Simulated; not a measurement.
# Ga2Si3: results and run times by method

The system is a crystal of composition Ga2Si3. A relaxation of cell and atoms at the r²SCAN level (5 atoms, 6×6×6 k mesh) needed 40 s, on 1 thread of an Intel Xeon 6975P-C (Granite Rapids).

Starting cell: 5 atoms, space group R-3m, edges of 8.191 Å, angles of 24.2°, 16.19 Å³ per atom. Relaxations of cell and atoms, computed with an electronic-structure code. Settings: a 6×6×6 k mesh; no spin polarisation.

| Method | Basis | Relaxed volume (Å³/atom) | Gap (eV) | Wall time | Hardware |
| --- | --- | --- | --- | --- | --- |
| PBE | PAW, 420 eV | 17.84 | none | 36 s | 1 thread, AMD EPYC 7R43 (Zen 3) |
| r²SCAN | PAW, 500 eV | 17.44 | none | 40 s | 1 thread, Intel Xeon 6975P-C (Granite Rapids) |

No ratio is drawn from the two times, since the runs differ in hardware and settings.

The r²SCAN run was launched with `dft run input.yaml --threads 1 --pin off --max-ram 2560MiB --backend cpu --events-out ev --progress --plain --runs-dir out`.

Times are wall-clock times, each measured once on a shared host, where other jobs can slow it. The program was a development build of December 2026, and later builds may differ in speed. Results belong to these settings; their convergence is not shown here.
